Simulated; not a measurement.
Timings for AlSbNH5O: r²SCAN, CCSD(T) and more

AlSbNH5O (SMILES [NH2][AlH][O][SbH2]) has 9 atoms, and is taken here as neutral and with spin multiplicity 1. A run at the CCSD(T)/def2-SVP level (97 basis functions) needed 7.8 s, on 2 threads of an Intel Xeon Platinum 8259CL (Cascade Lake). Every run below took under ten seconds.

Neighbour distances include: Sb–O 1.99 Å, Al–O 1.71 Å, Al–N 1.77 Å, Sb–H 1.74 Å. Single points, run with an electronic-structure code. Settings: core potential. Each run used 2 threads of an Intel Xeon Platinum 8259CL (Cascade Lake).

Method   Basis                       Energy (hartree)  Correlation energy (hartree)  HOMO–LUMO gap (eV)  Dipole (D)  Wall time  Notes
PBE0     def2-TZVPD (221 functions)  −615.55849        –                             6.01                0.45        8.7 s      also forces
MP2      def2-TZVPP (224 functions)  −614.44441        −0.88594                      –                   –           6.0 s      11 frozen orbitals
CCSD(T)  def2-SVP (97 functions)     −613.88842        −0.59699                      –                   –           7.8 s      11 frozen orbitals

No ratio to PBE0/def2-TZVPD is drawn for MP2/def2-TZVPP or CCSD(T)/def2-SVP, since the runs differ in settings.

Another geometry was used too. Neighbour distances include: Sb–O 1.95 Å, Al–O 1.65 Å, Al–N 1.78 Å, Sb–H 1.70 to 1.71 Å. Single point, run with an electronic-structure code. Settings: def2-SVP (97 functions); no search from other starts; core potential. r²SCAN-D4 took 1.8 s on 2 threads of an Intel Xeon Platinum 8259CL (Cascade Lake). Result: energy −615.54625 hartree, HOMO–LUMO gap 4.47 eV.

The CCSD(T)/def2-SVP run was launched with:
    dft run input.yaml --threads 2 --pin off --max-ram 4350MiB --events-out events.jsonl --progress --plain --runs-dir runs

Each time is the wall time of a single run on a host shared with other jobs, which makes it rough. The times of the program are those of a development build of December 2026. Unless noted, its times include a search for a lower state from other starts. The results hold for the settings shown, and need not be converged.
